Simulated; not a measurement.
# GaAlPH: results and run times by method

GaAlPH has 4 atoms, and is taken here with a charge of +1 and with spin multiplicity 2. A run at the CCSDT(Q)/cc-pVDZ level (68 basis functions) finished in 2.1 min, on 1 thread of an Arm Neoverse V2. Every run below took under five minutes.

Neighbour distances: Ga–P 2.27 Å, Ga–Al 2.61 Å, Al–P 2.26 Å, Al–H 1.73 Å. Single points, run with an electronic-structure code. Settings: cc-pVDZ (68 functions). Hardware for each run: 1 thread of an Arm Neoverse V2.

| Method | Energy (hartree) | Correlation energy (hartree) | Wall time | Notes |
| --- | --- | --- | --- | --- |
| PBE | −2508.29355 | – | 25 s | unrestricted |
| r²SCAN | −2508.80448 | – | 92 s | unrestricted; also forces |
| HF | −2506.16322 | – | 13 s | unrestricted |
| B3LYP | −2508.95613 | – | 30 s | unrestricted |
| BHLYP | −2508.84032 | – | 19 s | unrestricted |
| ωB97X-V | −2508.57950 | – | 37 s | unrestricted |
| B2PLYP | −2508.19856 | – | 76 s | 24 frozen orbitals; unrestricted |
| RPA@PBE | −2506.49204 | −0.39362 | 30 s | 24 frozen orbitals; unrestricted |
| MRCISD+Q(9,9) | −2506.39193 | – | 57 s | frozen core; restricted open-shell |
| CCSD(T) | −2506.39242 | −0.25513 | 58 s | 24 frozen orbitals; restricted open-shell; also forces |
| CCSDT(Q) | −2506.39535 | −0.25806 | 2.1 min | 24 frozen orbitals; restricted open-shell |

No ratio to PBE is drawn for the higher levels, because of different settings or searches for a lower state. ⟨S²⟩ of the unrestricted determinant reaches 1.78, against 0.75 for a pure spin state. CCSDT(Q) lies 2.93 millihartree below CCSD(T).

The CCSDT(Q) run was launched with `dft run in.yaml --threads 1 --pin off --events-out ev --progress --plain --max-ram 2393MiB`.

Times are wall-clock times, each measured once on a host shared with other jobs, which makes it rough. The program was a development build of December 2026, and later builds may differ in speed. Unless noted, its times include a search for a lower state from other starts. The results hold for the settings shown, and need not be converged.
